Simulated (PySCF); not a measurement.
# The cost of calculations on C4H4BrFN2

C4H4BrFN2 (SMILES Cn1ncc(F)c1Br) has 12 atoms, and is taken here as neutral and with spin multiplicity 1. An NMR calculation at the PBE0/pcSseg-1 level (180 basis functions) needed 27 s in PySCF, on 1 thread of an Arm Neoverse V1. Every run below took under a minute.

Neighbour distances include: C–Br 1.87 Å, C–F 1.33 Å, N–N 1.32 Å, C–N 1.32 to 1.43 Å. NMR calculations with field gradients, run with PySCF 2.14.0 (with in-house routines). Settings: pcSseg-1 (180 functions); density fitting. Each one ran with 1 thread of an Arm Neoverse V1.
- LC-ωPBE (continuum solvent, chloroform): 29 s; mean C shielding 75.7 ppm, mean H shielding 26.83 ppm, HOMO–LUMO gap 11.92 eV
- PBE0: 27 s; mean C shielding 75.4 ppm, mean H shielding 26.88 ppm, HOMO–LUMO gap 6.89 eV

No ratio is drawn from the two times, since the runs differ in settings.

Times are wall-clock times, each measured once on a shared host, where other jobs can slow it. Results belong to these settings; their convergence is not shown here.
